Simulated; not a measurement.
# The cost of calculations on BSiNH8O

BSiNH8O has 12 atoms, and is taken here as neutral and with spin multiplicity 1. A geometry optimisation at the B3LYP/6-31G* level (80 basis functions) took 1.9 min, on 1 thread of an Arm Neoverse V2. Every run below took under five minutes.

Neighbour distances at the start include: B–O 1.37 Å, B–N 1.48 Å, Si–H 1.47 to 1.49 Å, O–H 0.97 Å. No bond of normal length joins BNH4O and SiH4, which come within 2.28 Å. Geometry optimisation, computed with an electronic-structure code. Settings: 6-31G* (80 functions). B3LYP took 1.9 min on 1 thread of an Arm Neoverse V2. Result: energy −449.20114 hartree, dipole 3.19 D.

Neighbour distances at the start include: B–O 1.39 Å, B–N 1.41 Å, Si–H 1.48 to 1.51 Å, O–H 0.97 Å. No bond of normal length joins BNH4O and SiH4, which come within 1.88 Å. Geometry optimisation, computed with an electronic-structure code. Settings: 6-31G* (80 functions). PBE-D4 took 1.9 min on 1 thread of an Arm Neoverse V1. Result: energy −448.81504 hartree, dipole 1.11 D.

The B3LYP run was launched with `dft run input.yaml --threads 1 --pin off --max-ram 2048MiB --backend cpu --events-out ev --progress --plain --runs-dir out`.

Times are wall-clock times, each measured once on a shared host, where other jobs can slow it. The times of the program are those of a development build of December 2026. Unless noted, its times include a search for a lower state from other starts. The results hold for the settings shown, and need not be converged.
